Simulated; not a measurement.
SiHSeO2F: results and run times by method

SiHSeO2F (SMILES O[Si](F)=[O+][Se-]) has 6 atoms, and is taken here as neutral and with spin multiplicity 1. A run at the r²SCAN-D4/def2-SVP level (97 basis functions) took 2.7 s, on 1 thread of an Arm Neoverse V2.

Neighbour distances: Se–O 2.19 Å, Si–F 1.57 Å, Si–O 1.51 to 1.58 Å, O–H 0.96 Å. Single points, run with an electronic-structure code. Hardware for each run: 1 thread of an Arm Neoverse V2.

Method     Basis                    Energy (hartree)  Wall time  Notes
r²SCAN-D4  def2-SVP (97 functions)  −2941.23398       2.7 s      no search from other starts
HF         STO-3G (43 functions)    −2905.35836       0.34 s

No ratio is drawn from the two times, since the runs differ in settings.

The r²SCAN-D4/def2-SVP run was launched with:
    dft run input.yaml --threads 1 --pin off --max-ram 2610MiB --events-out events.jsonl --progress --plain --runs-dir runs

Times are wall-clock times, each measured once on a host shared with other jobs, which makes it rough. The program was a development build of December 2026, and later builds may differ in speed. Unless noted, its times include a search for a lower state from other starts. Results belong to these settings; their convergence is not shown here.
